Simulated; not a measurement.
# Na2LiNF6: results and run times by method

The system is a crystal of composition Na2LiNF6. A relaxation of cell and atoms at the r²SCAN level (10 atoms, 6×6×6 k mesh) needed 63 s, on 1 thread of an Arm Neoverse V1. Every run below took under five minutes.

Starting cell: 10 atoms, space group Fm-3m, edges of 5.366 Å, angles of 60°, 10.93 Å³ per atom. Relaxations of cell and atoms, run with an electronic-structure code. Settings: a 6×6×6 k mesh; no spin polarisation.

| Method | Basis | Relaxed volume (Å³/atom) | Gap (eV) | Wall time | Hardware | Notes |
| --- | --- | --- | --- | --- | --- | --- |
| PBE | PAW, 420 eV | 10.95 | 2.72 | 44 s | 2 threads, AMD EPYC (Zen 3) | also fields on a grid |
| r²SCAN | PAW, 500 eV | 10.29 | 3.10 | 63 s | 1 thread, Arm Neoverse V1 |  |

No ratio is drawn from the two times, since the runs differ in hardware and settings.

The r²SCAN run was launched with `dft run input.yaml --threads 1 --pin off --max-ram 2560MiB --backend cpu --events-out ev --progress --plain --runs-dir out`.

Each time is the wall time of a single run on a host shared with other jobs, which makes it rough. The program was a development build of December 2026, and later builds may differ in speed. Gaps are read on the k mesh, which can miss the band edges. The results hold for the settings shown, and need not be converged.
